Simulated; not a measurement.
# Timings for SrAl31O47: PBE, HSE06 and more

The system is a supercell of composition SrAl31O47. A run at the HSE06 level (79 atoms, 1×1×1 k mesh) finished in 29 s, on one NVIDIA H100 GPU and 4 threads of an AMD EPYC 7R13 (Zen 3), building on an earlier run.

Cell: 79 atoms, edges of 10.361 Å, angles of 55.3°, 8.87 Å³ per atom. Single points with forces, computed with an electronic-structure code. Settings: spin-polarised; total moment held. Hardware for each run: one NVIDIA H100 GPU and 4 threads of an AMD EPYC 7R13 (Zen 3).

| Method | Basis | k mesh | Gap (eV) | Largest force (eV/Å) | Net moment (μB) | Wall time | Notes |
| --- | --- | --- | --- | --- | --- | --- | --- |
| PBE | PAW (an earlier set), 420 eV | 2×2×2 shifted | 1.47 | 0.100 | 1.00 | 13 s | started from an earlier run; also populations, field gradients and analysis of states |
| r²SCAN | PAW (an earlier set), 500 eV | 1×1×1 | 2.10 | 0.208 | 1.00 | 3.3 s |  |
| HSE06 | PAW (an earlier set), 420 eV | 1×1×1 | 2.62 | 0.241 | 1.00 | 29 s | started from an earlier run; also populations, field gradients and analysis of states |

No ratio to PBE is drawn for r²SCAN or HSE06, since the runs differ in settings.

Times are wall-clock times, each measured once on a shared host, where other jobs can slow it. Other jobs may have used the GPU too. The program was a development build of December 2026, and later builds may differ in speed. With spin, its times can include a search for a lower state. Gaps lie between the cell's highest filled and lowest empty level on the k mesh. The 1×1×1 mesh is coarse, and a denser one would cost more. Results belong to these settings; their convergence is not shown here.
